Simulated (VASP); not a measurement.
# Timings for KRu: PBE and r²SCAN

The system is a crystal of composition KRu. A run at the r²SCAN level (2 atoms, 16×16×16 k mesh) needed 9.8 min in VASP, with 1 MPI rank on an AMD EPYC (Zen 5).

Cell: 2 atoms, space group Fm-3m, edges of 4.337 Å, angles of 60°, 28.84 Å³ per atom. Single points, run with VASP 6.6.1. Settings: a 16×16×16 k mesh; no spin polarisation.
- PBE (plane waves to 520 eV with PAW (K_sv, Ru_pv)): 58 s with 1 MPI rank on an Intel Xeon; no gap, pressure 0.1 GPa
- r²SCAN (plane waves to 550 eV with PAW (K_sv, Ru_pv); also fields on a grid): 9.8 min with 1 MPI rank on an AMD EPYC (Zen 5); no gap, pressure −0.9 GPa

No cost ratio is given, since the runs differ in hardware and settings. The time of r²SCAN includes a first step with PBE, which took 1.9 min.

Each step of the r²SCAN run was launched with `mpirun -np 1 vasp_std > vasp.out`.

Times are wall-clock times, each measured once on a host shared with other jobs, which makes it rough. Results belong to these settings; their convergence is not shown here.
